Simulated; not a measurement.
# What r²SCAN and CCSD(T) cost for C4H7BN2

C4H7BN2 (SMILES Bc1cn[nH]c1C) has 14 atoms, and is taken here as neutral and with spin multiplicity 1. A run at the CCSD(T)/def2-SVP level (133 basis functions) took 40 s, on 2 threads of an Arm Neoverse V2. Every run below took under a minute.

Neighbour distances include: N–N 1.36 Å, C–N 1.33 to 1.35 Å, C–C 1.42 to 1.49 Å, B–C 1.52 Å. Single points, run with an electronic-structure code. Each run used 2 threads of an Arm Neoverse V2.

| Method | Basis | Energy (hartree) | Correlation energy (hartree) | Wall time | Notes |
| --- | --- | --- | --- | --- | --- |
| MP2 | def2-TZVPP (315 functions) | −290.35651 | −1.15186 | 14 s | 7 frozen orbitals |
| CCSD(T) | def2-SVP (133 functions) | −289.91664 | −1.03289 | 40 s | 7 frozen orbitals |

No ratio is drawn from the two times, since the runs differ in settings.

Another geometry was used too. Neighbour distances include: N–N 1.34 Å, C–N 1.31 to 1.34 Å, C–C 1.40 to 1.48 Å, B–C 1.52 Å. Single point, run with an electronic-structure code. Settings: def2-SVP (133 functions); no search from other starts. r²SCAN-D4 took 3.3 s on 2 threads of an Arm Neoverse V2. Result: energy −290.58097 hartree, HOMO–LUMO gap 4.34 eV.

The CCSD(T)/def2-SVP run was launched with `dft run input.yaml --threads 2 --pin off --max-ram 5220MiB --events-out events.jsonl --progress --plain --runs-dir runs`.

Each time is the wall time of a single run on a host shared with other jobs, which makes it rough. The program was a development build of December 2026, and later builds may differ in speed. Unless noted, its times include a search for a lower state from other starts. Results belong to these settings; their convergence is not shown here.
